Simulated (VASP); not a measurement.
# NiHO2: results and run times by method

The system is a crystal of composition NiHO2. A run at the r²SCAN+U level (4 atoms, 12×12×6 k mesh) needed 22 min in VASP, with 1 MPI rank on an Intel Xeon Platinum 8375C (Ice Lake).

Cell: 4 atoms, space group Cm, edges of 2.853, 3.032 and 4.549 Å, angles of 102.7°, 90° and 118.1°, 8.41 Å³ per atom. Single points with forces, stress and populations, run with VASP 6.6.1. Settings: a 12×12×6 k mesh; spin-polarised.

| Method | Basis | Gap (eV) | Pressure (GPa) | Largest force (eV/Å) | Net moment (μB) | Wall time | Hardware | Notes |
| --- | --- | --- | --- | --- | --- | --- | --- | --- |
| PBE+U | PAW (H, Ni, O), 600 eV | 0.07 | −2.4 | 0.214 | 1.00 | 8.0 min | 1 MPI rank, AMD EPYC 9R14 (Zen 4) | U = 6.2 eV on Ni; also fields on a grid |
| r²SCAN+U | PAW (H, Ni, O), 660 eV | none | −3.9 | 0.356 | 1.00 | 22 min | 1 MPI rank, Intel Xeon Platinum 8375C (Ice Lake) | U = 6.2 eV on Ni |

No cost ratio is given, since the runs differ in hardware and settings. The time of r²SCAN+U includes a first step with PBE, which took 6.6 min.

Each step of the r²SCAN+U run was launched with `mpirun -np 1 vasp_std > vasp.out`.

Each time is the wall time of a single run on a host shared with other jobs, which makes it rough. Gaps are read on the k mesh, which can miss the band edges. The results hold for the settings shown, and need not be converged.
